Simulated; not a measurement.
# How long does CCSD(T) take for AlBH4SO?

AlBH4SO has 8 atoms, and is taken here as neutral and with spin multiplicity 1. A run at the CCSD(T)/def2-TZVPP level (202 basis functions) took 51 s, on 2 threads of an Arm Neoverse V2. Every run below took under a minute.

Neighbour distances include: Al–S 2.22 Å, Al–B 2.09 Å, B–O 1.50 Å, S–H 1.34 Å. Single points, run with an electronic-structure code. Settings: def2-TZVPP (202 functions). Hardware for each run: 2 threads of an Arm Neoverse V2.

| Method | Energy (hartree) | Correlation energy (hartree) | HOMO–LUMO gap (eV) | Wall time | Notes |
| --- | --- | --- | --- | --- | --- |
| PBE-D4 | −742.62950 | – | – | 2.5 s |  |
| r²SCAN-D4 | −742.94555 | – | – | 4.3 s |  |
| B3LYP-D4 | −743.11345 | – | – | 2.5 s |  |
| PBE0-D4 | −742.68798 | – | 2.72 | 2.8 s |  |
| ωB97M-V | −742.97478 | – | – | 10 s |  |
| CCSD(T) | −741.94826 | −0.66807 | – | 51 s | 12 frozen orbitals |

On like hardware and at like settings, r²SCAN-D4 took about 1.7 times as long as PBE-D4, ωB97M-V about 4.1 times and CCSD(T) about 21 times.

The CCSD(T) run was launched with `dft run in.yaml --threads 2 --pin off --events-out ev --progress --plain --max-ram 4352MiB`.

Each time is the wall time of a single run on a shared host, where other jobs can slow it. The program was a development build of December 2026, and later builds may differ in speed. Unless noted, its times include a search for a lower state from other starts. Results belong to these settings; their convergence is not shown here.
